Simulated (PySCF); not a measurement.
Timings for SnH3Cl: PBE, CCSD(T) and more

SnH3Cl has 5 atoms, and is taken here as neutral and with spin multiplicity 1. A run at the CCSD(T)/def2-TZVPP level (134 basis functions) finished in 3.8 min in PySCF, on 1 thread of an AMD EPYC 7R43 (Zen 3).

Neighbour distances: Sn–Cl 2.34 Å, Sn–H 1.70 to 1.91 Å. The geometry comes from a search for a transition state. Single points, run with PySCF 2.14.0. Settings: def2-TZVPP (134 functions); density fitting; core potential. Each one ran with 1 thread of an AMD EPYC 7R43 (Zen 3).

Method     Energy (hartree)  Correlation energy (hartree)  HOMO–LUMO gap (eV)  Dipole (D)  Wall time  Notes
PBE-D4     −676.06418        –                             2.69                2.33        16 s
SVWN5      −674.41925        –                             2.72                2.38        11 s
r²SCAN-D4  −676.30513        –                             2.99                2.43        24 s
B3LYP-D4   −676.35158        –                             3.95                2.46        13 s
PBE0-D4    −676.10562        –                             4.36                2.46        12 s
ωB97M-V    −676.16336        –                             8.17                2.50        53 s
B2PLYP     −675.90514        –                             –                   –           11 s       9 frozen orbitals
MP2        −675.07158        −0.55190                      –                   –           5.1 s      9 frozen orbitals
CCSD(T)    −675.11629        −0.59661                      –                   –           3.8 min    9 frozen orbitals

On like hardware and at like settings, B2PLYP took about 0.66 times as long as PBE-D4, MP2 about 0.32 times and CCSD(T) about 14 times. A ratio under one can come from fewer iterations or a quieter host. MP2 gives 93 % of the correlation energy of CCSD(T).

The CCSD(T) run was launched with:
    python input.py

Times are wall-clock times, each measured once on a shared host, where other jobs can slow it. Results belong to these settings; their convergence is not shown here.
